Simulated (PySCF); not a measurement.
# What ωB97X-D and PBE0 cost for C5H12GaN

C5H12GaN (SMILES CC#[N+][GaH2-][CH2]CC) has 19 atoms, and is taken here as neutral and with spin multiplicity 1. An NMR calculation at the PBE0/pcSseg-1 level (203 basis functions) finished in 59 s in PySCF, on 1 thread of an Arm Neoverse N1. Every run below took under five minutes.

Neighbour distances include: Ga–N 2.15 Å, Ga–C 1.99 Å, C–N 1.15 Å, C–C 1.45 to 1.53 Å. NMR calculations, run with PySCF 2.14.0 (with in-house routines). Settings: pcSseg-1 (203 functions); density fitting. Each one ran with 1 thread of an Arm Neoverse N1.
- PBE0 (continuum solvent, water): 59 s; mean C shielding 145.7 ppm, mean H shielding 29.47 ppm, HOMO–LUMO gap 7.11 eV
- ωB97X-D: 81 s; mean C shielding 146.7 ppm, mean H shielding 29.66 ppm, HOMO–LUMO gap 9.80 eV

No cost ratio is given, since the runs differ in settings.

Each time is the wall time of a single run on a host shared with other jobs, which makes it rough. Results belong to these settings; their convergence is not shown here.
